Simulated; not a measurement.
What PBE and CCSD(T) cost for C2H3Se

C2H3Se has 6 atoms, and is taken here with a charge of −1 and with spin multiplicity 1. A run at the CCSD(T)/def2-TZVPPD level (182 basis functions) finished in 40 s, on 2 threads of an AMD EPYC 9B14. Every run below took under a minute.

Neighbour distances: C–C 1.20 Å, Se–H 1.47 Å, C–H 1.06 to 1.09 Å. No bond of normal length joins C2H2 and HSe, which come within 2.55 Å. Single points, run with an electronic-structure code. Settings: def2-TZVPPD (182 functions). Hardware for each run: 2 threads of an AMD EPYC 9B14.

Method     Energy (hartree)  Correlation energy (hartree)  HOMO–LUMO gap (eV)  Wall time  Notes
PBE-D4     −2479.10515       –                             –                   1.2 s
r²SCAN-D4  −2479.50738       –                             –                   2.2 s
B3LYP-D4   −2479.62319       –                             –                   2.2 s
PBE0-D4    −2479.18605       –                             3.91                1.8 s
ωB97M-V    −2479.39859       –                             –                   6.0 s
CCSD(T)    −2477.96702       −0.65117                      –                   40 s       11 frozen orbitals

On like hardware and at like settings, r²SCAN-D4 took about 1.8 times as long as PBE-D4, ωB97M-V about 4.8 times and CCSD(T) about 32 times.

The CCSD(T) run was launched with:
    dft run in.yaml --threads 2 --pin off --events-out ev --progress --plain --max-ram 4352MiB

Each time is the wall time of a single run on a shared host, where other jobs can slow it. The times of the program are those of a development build of December 2026. Unless noted, its times include a search for a lower state from other starts. Results belong to these settings; their convergence is not shown here.
